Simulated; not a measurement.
CNa: results and run times by method

CNa has 2 atoms, and is taken here with a charge of −1 and with spin multiplicity 3, which need not be its ground state. A run at the CCSDT(Q)/aug-cc-pVDZ level (50 basis functions) finished in 93 s, on 1 thread of an Arm Neoverse V1. Every run below took under five minutes.

Neighbour distances: Na–C 2.28 Å. Single points, computed with an electronic-structure code. Settings: unrestricted. Hardware for each run: 1 thread of an Arm Neoverse V1.

Method    Basis                       Energy (hartree)  Correlation energy (hartree)  Wall time  Notes
PBE       aug-cc-pVDZ (50 functions)  −200.05847        –                             11 s
r²SCAN    aug-cc-pVDZ (50 functions)  −200.17842        –                             38 s       also forces
HF        aug-cc-pVDZ (50 functions)  −199.60734        –                             2.0 s
B3LYP     aug-cc-pVDZ (50 functions)  −200.24320        –                             18 s
BHLYP     aug-cc-pVDZ (50 functions)  −200.19903        –                             9.0 s
r²SCANh   aug-cc-pVDZ (50 functions)  −200.17469        –                             30 s
B2PLYP    aug-cc-pVDZ (50 functions)  −200.06756        –                             14 s       6 frozen orbitals
MP2       6-31++G** (42 functions)    −199.87840        −0.07939                      0.81 s     no frozen orbitals; scalar-relativistic
RPA@PBE   aug-cc-pVDZ (50 functions)  −199.77532        −0.18854                      16 s       6 frozen orbitals
CCSD      aug-cc-pVDZ (50 functions)  −199.70961        −0.10226                      12 s       no frozen orbitals
CCSD(T)   aug-cc-pVDZ (50 functions)  −199.70839        −0.10105                      11 s       6 frozen orbitals; also forces
CCSDT(Q)  aug-cc-pVDZ (50 functions)  −199.70960        −0.10225                      93 s       6 frozen orbitals

No ratio to PBE/aug-cc-pVDZ is drawn for the higher levels, because of different settings or searches for a lower state. The highest filled level lies above zero in at least one run, where the extra charge is then held only by the finite basis. ⟨S²⟩ of the unrestricted determinant reaches 2.99, against 2.00 for a pure spin state. CCSDT(Q)/aug-cc-pVDZ lies 1.21 millihartree below CCSD(T)/aug-cc-pVDZ.

The CCSDT(Q)/aug-cc-pVDZ run was launched with:
    dft run in.yaml --threads 1 --pin off --events-out ev --progress --plain --max-ram 2393MiB

Times are wall-clock times, each measured once on a host shared with other jobs, which makes it rough. The program was a development build of December 2026, and later builds may differ in speed. Unless noted, its times include a search for a lower state from other starts. Results belong to these settings; their convergence is not shown here.
